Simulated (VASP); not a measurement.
Timings for In3AlSb2: PBE and r²SCAN

The system is a crystal of composition In3AlSb2. A run at the r²SCAN level (6 atoms, 6×6×8 k mesh) took 9.7 min in VASP, with 1 MPI rank on an AMD EPYC (Zen 5). Every run below took under ten minutes.

Cell: 6 atoms, space group P6/mmm, edges of 6.192, 6.192 and 5.400 Å, angles of 90°, 90° and 120°, 29.89 Å³ per atom. Single points with forces and stress, run with VASP 6.6.1. Settings: a 6×6×8 k mesh; no spin polarisation. Each one ran with 1 MPI rank on an AMD EPYC (Zen 5).

Method  Basis                       Gap (eV)  Pressure (GPa)  Wall time
PBE     PAW (Al, In_d, Sb), 500 eV  none      0.0             2.1 min
r²SCAN  PAW (Al, In_d, Sb), 550 eV  none      −0.7            9.7 min

No cost ratio is given, since the runs differ in settings. The time of r²SCAN includes a first step with PBE, which took 2.4 min.

Each step of the r²SCAN run was launched with:
    mpirun -np 1 vasp_std > vasp.out

Each time is the wall time of a single run on a host shared with other jobs, which makes it rough. The results hold for the settings shown, and need not be converged.
